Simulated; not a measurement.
# C2H5AlFLi at 2 levels of theory: results, times and hardware

C2H5AlFLi has 10 atoms, and is taken here as neutral and with spin multiplicity 1. A run at the r²SCAN-D4/def2-SVP level (94 basis functions) needed 1.6 s, on 2 threads of an Arm Neoverse V2. Every run below took under ten seconds.

Neighbour distances include: Al–C 1.98 Å, Li–Al 2.88 Å, C–C 1.34 Å, Li–F 1.52 Å. Single points, run with an electronic-structure code. Each run used 2 threads of an Arm Neoverse V2.
- r²SCAN-D4 (def2-SVP, 94 functions; no search from other starts): 1.6 s; energy −428.67171 hartree
- HF (STO-3G, 34 functions): 0.20 s; energy −422.09458 hartree

No ratio is drawn from the two times, since the runs differ in settings.

The r²SCAN-D4/def2-SVP run was launched with `dft run input.yaml --threads 2 --pin off --max-ram 4350MiB --events-out events.jsonl --progress --plain --runs-dir runs`.

Each time is the wall time of a single run on a host shared with other jobs, which makes it rough. The program was a development build of December 2026, and later builds may differ in speed. Unless noted, its times include a search for a lower state from other starts. Results belong to these settings; their convergence is not shown here.
